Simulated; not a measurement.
# C3H3NOS at 3 levels of theory: results, times and hardware

C3H3NOS (SMILES N#CC1(S)CO1) has 9 atoms, and is taken here as neutral and with spin multiplicity 1. A run at the CCSD(T)/def2-SVP level (103 basis functions) took 9.6 s, on 2 threads of an Arm Neoverse V1.

Neighbour distances include: C–S 1.81 Å, C–O 1.42 Å, C–N 1.16 Å, C–C 1.45 to 1.48 Å. Single points, run with an electronic-structure code. Each run used 2 threads of an Arm Neoverse V1.

| Method | Basis | Energy (hartree) | Correlation energy (hartree) | Wall time | Notes |
| --- | --- | --- | --- | --- | --- |
| MP2 | def2-TZVPP (239 functions) | −643.29492 | −1.06950 | 6.0 s | 10 frozen orbitals |
| CCSD(T) | def2-SVP (103 functions) | −642.72710 | −0.92847 | 9.6 s | 10 frozen orbitals |

No ratio is drawn from the two times, since the runs differ in settings.

Another geometry was used too. Neighbour distances include: C–S 1.82 Å, C–O 1.39 to 1.40 Å, C–N 1.14 Å, C–C 1.43 to 1.47 Å. Single point, run with an electronic-structure code. Settings: def2-SVP (103 functions); no search from other starts. r²SCAN-D4 took 2.1 s on 2 threads of an Arm Neoverse V1. Result: energy −643.73983 hartree, HOMO–LUMO gap 5.68 eV.

The CCSD(T)/def2-SVP run was launched with `dft run input.yaml --threads 2 --pin off --max-ram 5220MiB --events-out events.jsonl --progress --plain --runs-dir runs`.

Times are wall-clock times, each measured once on a shared host, where other jobs can slow it. The program was a development build of December 2026, and later builds may differ in speed. Unless noted, its times include a search for a lower state from other starts. The results hold for the settings shown, and need not be converged.
